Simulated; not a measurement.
# C2H7FGaNS: results and run times by method

C2H7FGaNS (SMILES C[N](C)[Ga]([F])[SH]) has 13 atoms, and is taken here as neutral and with spin multiplicity 1. A run at the CCSD(T)/def2-TZVPP level (312 basis functions) needed 14 s, on one NVIDIA H100 GPU and 2 threads of an AMD EPYC 7R13 (Zen 3). Every run below took under a minute.

Neighbour distances include: Ga–S 2.18 Å, Ga–F 1.76 Å, Ga–N 1.80 Å, C–N 1.44 Å. Single points, computed with an electronic-structure code. Hardware for each run: one NVIDIA H100 GPU and 2 threads of an AMD EPYC 7R13 (Zen 3).

| Method | Basis | Energy (hartree) | Correlation energy (hartree) | HOMO–LUMO gap (eV) | Dipole (D) | Wall time | Notes |
| --- | --- | --- | --- | --- | --- | --- | --- |
| PBE-D4 | def2-TZVPP (312 functions) | −2557.54322 | – | 3.82 | 1.77 | 8.0 s | also forces |
| r²SCAN-D4 | def2-TZVPP (312 functions) | −2558.11560 | – | 4.35 | 1.78 | 6.0 s | also forces |
| PBE0-D4 | def2-TZVPP (312 functions) | −2557.63008 | – | 6.03 | – | 7.5 s |  |
| ωB97M-V | def2-TZVPP (312 functions) | −2558.05197 | – | 10.14 | 1.73 | 13 s | also forces |
| ωB97X-V | def2-TZVPP (312 functions) | −2557.96072 | – | 10.47 | – | 11 s |  |
| B2PLYP | def2-TZVPP (312 functions) | −2557.60905 | – | – | – | 8.5 s | 18 frozen orbitals |
| MP2 | def2-QZVPP (597 functions) | −2556.28471 | −1.53864 | – | – | 12 s | 18 frozen orbitals |
| CCSD(T) | def2-TZVPP (312 functions) | −2555.98513 | −1.30192 | – | – | 14 s | 18 frozen orbitals |

No ratio to PBE-D4/def2-TZVPP is drawn for the higher levels, because of different settings or a GPU on a shared host.

The CCSD(T)/def2-TZVPP run was launched with `dft run in.yaml --threads 2 --pin off --events-out ev --progress --plain --max-ram 32768MiB --backend cuda --devices 0, --max-vram 18GiB`.

Each time is the wall time of a single run on a shared host, where other jobs can slow it. Other jobs may have used the GPU too. The program was a development build of December 2026, and later builds may differ in speed. Unless noted, its times include a search for a lower state from other starts. The results hold for the settings shown, and need not be converged.
